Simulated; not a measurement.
# C3H4N2O2 at 3 levels of theory: results, times and hardware

C3H4N2O2 (SMILES COc1ncno1) has 11 atoms, and is taken here as neutral and with spin multiplicity 1. A run at the CCSD(T)/def2-SVP level (118 basis functions) finished in 25 s, on 2 threads of an Intel Xeon at 2.7 GHz. Every run below took under a minute.

Neighbour distances: N–O 1.41 Å, C–O 1.32 to 1.44 Å, C–N 1.31 to 1.37 Å, C–H 1.10 to 1.11 Å. Single points, run with an electronic-structure code. Each one ran with 2 threads of an Intel Xeon at 2.7 GHz.

| Method | Basis | Energy (hartree) | Correlation energy (hartree) | Wall time | Notes |
| --- | --- | --- | --- | --- | --- |
| MP2 | def2-TZVPP (273 functions) | −375.97839 | −1.33649 | 9.3 s | 7 frozen orbitals |
| CCSD(T) | def2-SVP (118 functions) | −375.34784 | −1.15138 | 25 s | 7 frozen orbitals |

No ratio is drawn from the two times, since the runs differ in settings.

Another geometry was used too. Neighbour distances: N–O 1.37 Å, C–O 1.31 to 1.42 Å, C–N 1.29 to 1.36 Å, C–H 1.07 to 1.09 Å. Single point, run with an electronic-structure code. Settings: def2-SVP (118 functions); no search from other starts. r²SCAN-D4 took 1.6 s on 2 threads of an Intel Xeon at 2.7 GHz. Result: energy −376.13678 hartree.

The CCSD(T)/def2-SVP run was launched with `dft run input.yaml --threads 2 --pin off --max-ram 4350MiB --events-out events.jsonl --progress --plain --runs-dir runs`.

Times are wall-clock times, each measured once on a host shared with other jobs, which makes it rough. The times of the program are those of a development build of December 2026. Unless noted, its times include a search for a lower state from other starts. Results belong to these settings; their convergence is not shown here.
